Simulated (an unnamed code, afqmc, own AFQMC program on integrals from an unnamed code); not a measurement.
# GaBN at 13 levels of theory: results, times and hardware

GaBN has 3 atoms, and is taken here as neutral and with spin multiplicity 2. A run at the CCSD(T)/def2-TZVPP level (110 basis functions) took 4.3 min in the unnamed code, on 1 thread of an Intel Xeon Platinum 8488C (Sapphire Rapids).

Neighbour distances: Ga–N 1.80 Å, Ga–B 1.91 Å. The geometry need not be a minimum. Single points, computed with the unnamed code. Settings: unrestricted.

| Method | Basis | Energy (hartree) | Correlation energy (hartree) | Wall time | Hardware | Notes |
| --- | --- | --- | --- | --- | --- | --- |
| BLYP | cc-pVDZ (55 functions) | −2004.22106 | – | 16 s | 1 thread, Arm Neoverse V1 |  |
| PBE | cc-pVDZ (55 functions) | −2003.77314 | – | 16 s | 1 thread, Arm Neoverse V1 |  |
| r²SCAN | cc-pVDZ (55 functions) | −2004.11066 | – | 31 s | 1 thread, Intel Xeon 6975P-C (Granite Rapids) |  |
| HF | cc-pVDZ (55 functions) | −2002.15589 | – | 9.5 s | 1 thread, Arm Neoverse V1 |  |
| B3LYP | cc-pVDZ (55 functions) | −2004.20469 | – | 25 s | 1 thread, Arm Neoverse V1 |  |
| BHLYP | cc-pVDZ (55 functions) | −2004.08228 | – | 24 s | 1 thread, Arm Neoverse V1 |  |
| PBE0 | cc-pVDZ (55 functions) | −2003.80485 | – | 8.5 s | 1 thread, Intel Xeon 6975P-C (Granite Rapids) |  |
| B2PLYP | cc-pVDZ (55 functions) | −2003.65045 | – | 36 s | 1 thread, Arm Neoverse V1 | 16 frozen orbitals |
| MP2 | def2-QZVPP (203 functions) | −2002.49711 | −0.24431 | 2.9 min | 1 thread, Intel Xeon Platinum 8488C (Sapphire Rapids) | 16 frozen orbitals |
| RPA@PBE | cc-pVDZ (55 functions) | −2002.50783 | −0.46481 | 16 s | 1 thread, Arm Neoverse V1 | 16 frozen orbitals |
| CCSD(T) | cc-pVDZ (55 functions) | −2002.39157 | −0.23568 | 63 s | 1 thread, Arm Neoverse V1 | 16 frozen orbitals; also forces |
| CCSD(T) | def2-TZVPP (110 functions) | −2002.49416 | −0.28456 | 4.3 min | 1 thread, Intel Xeon Platinum 8488C (Sapphire Rapids) | 16 frozen orbitals |

No ratio to PBE/cc-pVDZ is drawn for the higher levels, because of different hardware or settings or searches for a lower state. ⟨S²⟩ of the unrestricted determinant reaches 2.68, against 0.75 for a pure spin state. The T1 diagnostic reaches 0.072, so coupled cluster is less dependable here than usual.

The geometry is the same as above. Single point, run with afqmc (an in-house AFQMC program). Settings: cc-pVDZ (55 functions); unrestricted; 11 correlated electrons; integrals made beforehand. AFQMC/HF (phaseless, with the HF trial state; statistical error 2.38 millihartree) result: energy −2002.40423 hartree.

Another geometry was used too. Neighbour distances: Ga–N 1.80 Å, Ga–B 1.56 Å. The geometry need not be a minimum. Single points, run with the unnamed code. Settings: cc-pVDZ (55 functions); unrestricted. Each one ran with 1 thread of an Intel Xeon 6975P-C (Granite Rapids).

| Method | Energy (hartree) | Correlation energy (hartree) | Wall time | Notes |
| --- | --- | --- | --- | --- |
| PBE | −2003.69315 | – | 6.0 s |  |
| CCSDT(Q) | −2002.30950 | −0.22878 | 57 s | 16 frozen orbitals |

No ratio is drawn from the two times, because of searches for a lower state. ⟨S²⟩ of the unrestricted determinant reaches 2.67, against 0.75 for a pure spin state. The T1 diagnostic reaches 0.078, so coupled cluster is less dependable here than usual.

The CCSD(T)/def2-TZVPP run was launched with `dft run in.yaml --threads 1 --pin off --events-out ev --progress --plain --max-ram 1843MiB`.

Each time is the wall time of a single run on a shared host, where other jobs can slow it. The unnamed code was a development build of December 2026, and later builds may differ in speed. Unless noted, its times include a search for a lower state from other starts. Results belong to these settings; their convergence is not shown here.
